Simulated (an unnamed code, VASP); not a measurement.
Timings for LiSi18N24: HSE06

The system is a supercell of composition LiSi18N24 with a charge of +1 per cell. A run at the HSE06 level (43 atoms, 1×1×1 shifted k mesh) took 18 s in the unnamed code, on one NVIDIA H100 GPU and 2 threads of an AMD EPYC 7R13 (Zen 3).

Cell: 43 atoms, edges of 7.625, 7.625 and 8.731 Å, angles of 90°, 90° and 120°, 10.22 Å³ per atom. Single point with forces, populations, fields on a grid and analysis of states, computed with the unnamed code. Settings: plane waves to 420 eV with PAW; a 1×1×1 shifted k mesh; no spin polarisation; symmetry off. HSE06 took 18 s on one NVIDIA H100 GPU and 2 threads of an AMD EPYC 7R13 (Zen 3). Result: gap 6.73 eV, largest force 0.072 eV/Å.

Cell: 43 atoms, edges of 7.625, 7.625 and 8.731 Å, angles of 90°, 90° and 120°, 10.22 Å³ per atom. Its atoms' positions may differ from those above. Single point with forces, stress and fields on a grid, computed with VASP 6.6.1. Settings: plane waves to 650 eV with PAW (Li_sv, N, Si); a 1×1×1 shifted k mesh; no spin polarisation; symmetry off. PBEsol result: largest force 0.168 eV/Å.

The HSE06 run was launched with:
    dft run in.yaml --threads 2 --pin off --max-ram 20900MiB --runs-dir r --events-out ev --progress --plain --backend cuda --devices 0, --max-vram 18GiB

Times are wall-clock times, each measured once on a shared host, where other jobs can slow it. Other jobs may have used the GPU too. The times of the unnamed code are those of a development build of December 2026. Gaps lie between the cell's highest filled and lowest empty level on the k mesh. The 1×1×1 mesh is coarse, and a denser one would cost more. Results belong to these settings; their convergence is not shown here.
